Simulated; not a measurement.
# C2H5AlLi: results and run times by method

C2H5AlLi has 9 atoms, and is taken here as neutral and with spin multiplicity 2. A run at the r²SCAN-D4/def2-SVP level (80 basis functions) took 2.3 s, on 2 threads of an Intel Xeon at 2.7 GHz. Every run below took under ten seconds.

Neighbour distances include: Al–C 2.01 Å, Li–Al 2.55 Å, C–C 1.34 Å, Li–C 2.29 Å. Single points, computed with an electronic-structure code. Settings: unrestricted. Hardware for each run: 2 threads of an Intel Xeon at 2.7 GHz.

| Method | Basis | Energy (hartree) | Wall time | Notes |
| --- | --- | --- | --- | --- |
| r²SCAN-D4 | def2-SVP (80 functions) | −328.88084 | 2.3 s | no search from other starts |
| HF | STO-3G (29 functions) | −324.00461 | 0.24 s |  |

No cost ratio is given, since the runs differ in settings. ⟨S²⟩ of the unrestricted determinant reaches 0.93, against 0.75 for a pure spin state.

The r²SCAN-D4/def2-SVP run was launched with `dft run input.yaml --threads 2 --pin off --max-ram 4350MiB --events-out events.jsonl --progress --plain --runs-dir runs`.

Each time is the wall time of a single run on a shared host, where other jobs can slow it. The times of the program are those of a development build of December 2026. Unless noted, its times include a search for a lower state from other starts. Results belong to these settings; their convergence is not shown here.
